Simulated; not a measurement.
# The cost of calculations on C2H5BSi

C2H5BSi (SMILES C#CB[SiH3]) has 9 atoms, and is taken here as neutral and with spin multiplicity 1. A run at the CCSD(T)/def2-TZVPP level (205 basis functions) finished in 41 s, on 2 threads of an Arm Neoverse V2. Every run below took under a minute.

Neighbour distances include: B–Si 2.02 Å, C–C 1.21 Å, B–C 1.50 Å, Si–H 1.49 Å. Single points, run with an electronic-structure code. Each one ran with 2 threads of an Arm Neoverse V2.

| Method | Basis | Energy (hartree) | Correlation energy (hartree) | HOMO–LUMO gap (eV) | Dipole (D) | Wall time | Notes |
| --- | --- | --- | --- | --- | --- | --- | --- |
| LDA | def2-TZVPP (205 functions) | −391.30404 | – | 2.73 | – | 1.1 s |  |
| revPBE-D4 | def2-TZVPP (205 functions) | −393.44120 | – | 2.91 | – | 1.8 s |  |
| B97M-V | def2-TZVPP (205 functions) | −393.45389 | – | 3.37 | – | 8.0 s |  |
| r²SCAN-D4 | def2-TZVPP (205 functions) | −393.41629 | – | 3.31 | 1.21 | 4.1 s | also forces |
| HSE06-D4 | def2-TZVPP (205 functions) | −393.23956 | – | 4.14 | – | 2.5 s |  |
| LC-ωPBE | def2-TZVPP (205 functions) | −393.32890 | – | 9.81 | – | 2.2 s |  |
| PBE0-D4 | def2-TZVPP (205 functions) | −393.25327 | – | 4.92 | – | 2.2 s |  |
| B2PLYP | def2-TZVPP (205 functions) | −393.29427 | – | – | – | 4.2 s | 8 frozen orbitals |
| MP2 | def2-QZVPP (391 functions) | −392.79672 | −0.55493 | – | – | 14 s | 8 frozen orbitals |
| RPA@PBE | def2-TZVPP (205 functions) | −393.10951 | −0.92708 | – | – | 4.2 s | 8 frozen orbitals |
| CCSD(T) | def2-TZVPP (205 functions) | −392.81854 | −0.58997 | – | – | 41 s | 8 frozen orbitals |

At the same numerical settings on the same kind of machine, B2PLYP/def2-TZVPP took about 3.7 times as long as LDA/def2-TZVPP, RPA@PBE/def2-TZVPP about 3.7 times and CCSD(T)/def2-TZVPP about 35 times. No ratio to LDA/def2-TZVPP is drawn for r²SCAN-D4/def2-TZVPP or MP2/def2-QZVPP, since the runs differ in settings.

The CCSD(T)/def2-TZVPP run was launched with `dft run in.yaml --threads 2 --pin off --events-out ev --progress --plain --max-ram 4352MiB`.

Each time is the wall time of a single run on a shared host, where other jobs can slow it. The program was a development build of December 2026, and later builds may differ in speed. Unless noted, its times include a search for a lower state from other starts. The results hold for the settings shown, and need not be converged.
